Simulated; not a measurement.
How long does r²SCAN take for ZnHS?

ZnHS (SMILES [S][ZnH]) has 3 atoms, and is taken here as neutral and with spin multiplicity 2. A geometry optimisation at the r²SCAN-D4/def2-TZVP level (91 basis functions) finished in 6.2 min, on 1 thread of an Arm Neoverse V1. Every run below took under ten minutes.

Neighbour distances at the start: Zn–S 2.19 Å, Zn–H 1.54 Å. Geometry optimisations, run with an electronic-structure code. Settings: unrestricted. Each run used 1 thread of an Arm Neoverse V1.

Method     Basis                     Energy (hartree)  Dipole (D)  Wall time
PBE-D4     def2-SVP (54 functions)   −2177.32349       1.22        71 s
r²SCAN-D4  def2-SVP (54 functions)   −2177.73397       1.35        3.5 min
r²SCAN-D4  def2-TZVP (91 functions)  −2178.13348       1.07        6.2 min

No ratio to PBE-D4/def2-SVP is drawn for r²SCAN-D4/def2-SVP or r²SCAN-D4/def2-TZVP, because of different settings or possibly different numbers of steps.

The r²SCAN-D4/def2-TZVP run was launched with:
    dft run input.yaml --threads 1 --pin off --max-ram 2560MiB --backend cpu --events-out ev --progress --plain --runs-dir out

Each time is the wall time of a single run on a host shared with other jobs, which makes it rough. The times of the program are those of a development build of December 2026. Unless noted, its times include a search for a lower state from other starts. Results belong to these settings; their convergence is not shown here.
